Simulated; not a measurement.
# Timings for MoSOClF: B3LYP5 and PBE0

MoSOClF has 5 atoms, and is taken here with a charge of −1 and with spin multiplicity 2. A run at the PBE0/def2-TZVPD level (212 basis functions) took 17 s, on 2 threads of an Arm Neoverse V1.

Neighbour distances: Mo–Cl 2.25 Å, Mo–S 2.10 Å, Mo–F 1.83 Å, Mo–O 1.66 Å. Single point, computed with an electronic-structure code. Settings: def2-TZVPD (212 functions); unrestricted; no search from other starts; core potential. PBE0 took 17 s on 2 threads of an Arm Neoverse V1. Result: energy −1101.56683 hartree.

Another geometry was used too. Neighbour distances: Mo–Cl 2.24 Å, Mo–S 2.03 Å, Mo–F 1.82 Å, Mo–O 1.66 Å. The geometry need not be a minimum. Single point with forces, run with an electronic-structure code. Settings: cc-pVTZ-DK (205 functions); unrestricted. B3LYP5 took 19 s on 4 threads of an Arm Neoverse V1. Result: energy −5084.61516 hartree.

The PBE0/def2-TZVPD run was launched with `dft run input.yaml --threads 2 --pin off --max-ram 5220MiB --events-out events.jsonl --progress --plain --runs-dir runs`.

Each time is the wall time of a single run on a host shared with other jobs, which makes it rough. The program was a development build of December 2026, and later builds may differ in speed. Unless noted, its times include a search for a lower state from other starts. The results hold for the settings shown, and need not be converged.
